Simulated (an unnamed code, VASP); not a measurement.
# Mg2SiSe4 at 2 levels of theory: results, times and hardware

The system is a crystal of composition Mg2SiSe4. A relaxation of cell and atoms at the r²SCAN+rVV10 level (7 atoms, 4×4×6 k mesh) finished in 30 min in VASP, with 1 MPI rank on an AMD EPYC (Zen 5).

Starting cell: 7 atoms, space group P4/mmm, edges of 6.713, 6.713 and 3.477 Å, angles of 90°, 22.38 Å³ per atom. Relaxation of cell and atoms, run with VASP 6.6.1. Settings: plane waves to 660 eV with PAW (Mg, Se, Si); a 4×4×6 k mesh; no spin polarisation. r²SCAN+rVV10 took 30 min with 1 MPI rank on an AMD EPYC (Zen 5). Result: relaxed volume 22.75 Å³/atom, no gap.

The time of r²SCAN+rVV10 includes a first relaxation with PBE, which took 6.4 min.

Starting cell: 7 atoms, space group P1, edges of 6.803, 6.748 and 3.488 Å, angles of 90.9°, 91.1° and 90.7°, 22.87 Å³ per atom. Relaxation of cell and atoms, computed with the unnamed code. Further output: fields on a grid. Settings: plane waves to 420 eV with PAW; a 4×4×6 k mesh; no spin polarisation; PBEsol. Result: relaxed volume 23.47 Å³/atom, gap 2.16 eV.

Each step of the r²SCAN+rVV10 run was launched with `mpirun -np 1 vasp_std > vasp.out`.

Each time is the wall time of a single run on a shared host, where other jobs can slow it. The unnamed code was a development build of December 2026. Gaps are read on the k mesh, which can miss the band edges. The results hold for the settings shown, and need not be converged.
